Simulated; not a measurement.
# YP: results and run times by method

The system is a crystal of composition YP. A run at the r²SCAN level (2 atoms, 10×10×10 k mesh) finished in 7.6 s, on 2 threads of an Arm Neoverse V2. Every run below took under a minute.

Cell: 2 atoms, space group P-6m2, edges of 3.908, 3.908 and 3.561 Å, angles of 90°, 90° and 120°, 23.55 Å³ per atom. Single points with forces, stress and populations, run with an electronic-structure code. Settings: a 10×10×10 k mesh; no spin polarisation. Each run used 2 threads of an Arm Neoverse V2.

| Method | Basis | Gap (eV) | Pressure (GPa) | Wall time | Notes |
| --- | --- | --- | --- | --- | --- |
| LDA | PAW, 420 eV | none | −4.7 | 2.7 s |  |
| PBEsol | PAW, 420 eV | none | −2.8 | 2.8 s |  |
| r²SCAN | PAW, 500 eV | none | 0.3 | 7.6 s | also fields on a grid |

No ratio to LDA is drawn for r²SCAN, since the runs differ in settings.

Starting cell: 2 atoms, space group P-6m2, edges of 3.915, 3.915 and 3.551 Å, angles of 90°, 90° and 120°, 23.56 Å³ per atom. Relaxation at fixed volume, computed with an electronic-structure code. Settings: plane waves to 500 eV with PAW; a 10×10×10 k mesh; no spin polarisation. r²SCAN took 26 s on 2 threads of an Arm Neoverse V2. Result: no gap.

The r²SCAN (single point) run was launched with `dft run input.yaml --threads 2 --pin off --max-ram 2662MiB --backend cpu --events-out ev --progress --plain --runs-dir out`.

Times are wall-clock times, each measured once on a shared host, where other jobs can slow it. The program was a development build of December 2026, and later builds may differ in speed. Results belong to these settings; their convergence is not shown here.
